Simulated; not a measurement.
# Timings for In3Ga2: PBE, MP2 and more

In3Ga2 has 5 atoms, and is taken here as neutral and with spin multiplicity 4, which need not be its ground state. A run at the MP2/def2-TZVP level (246 basis functions) needed 31 s, on 4 threads of an Arm Neoverse V1, building on an earlier run.

Neighbour distances: In–In 3.41 to 3.45 Å, In–Ga 2.74 to 2.90 Å, Ga–Ga 2.55 Å. Single points, run with an electronic-structure code. Settings: def2-TZVP (246 functions); unrestricted; no search from other starts; core potential; started from an earlier run. Each one ran with 4 threads of an Arm Neoverse V1.
- PBE-D4: 10 s; energy −4419.66072 hartree
- r²SCAN-D4: 26 s; energy −4420.39920 hartree
- HSE06-D4: 21 s; energy −4419.70783 hartree
- PBE0-D4: 23 s; energy −4419.70979 hartree
- r²SCANh-D4: 50 s; energy −4420.33336 hartree
- MP2 (30 frozen orbitals): 31 s; energy −4415.45966 hartree, correlation energy −1.27746 hartree

No ratio to PBE-D4 is drawn for the higher levels, because of a start from an earlier run. ⟨S²⟩ of the unrestricted determinant reaches 4.01, against 3.75 for a pure spin state.

The MP2 run was launched with `dft run in.yaml --threads 4 --pin off --events-out ev --progress --plain --max-ram 4787MiB`.

Times are wall-clock times, each measured once on a host shared with other jobs, which makes it rough. The program was a development build of December 2026, and later builds may differ in speed. Results belong to these settings; their convergence is not shown here.
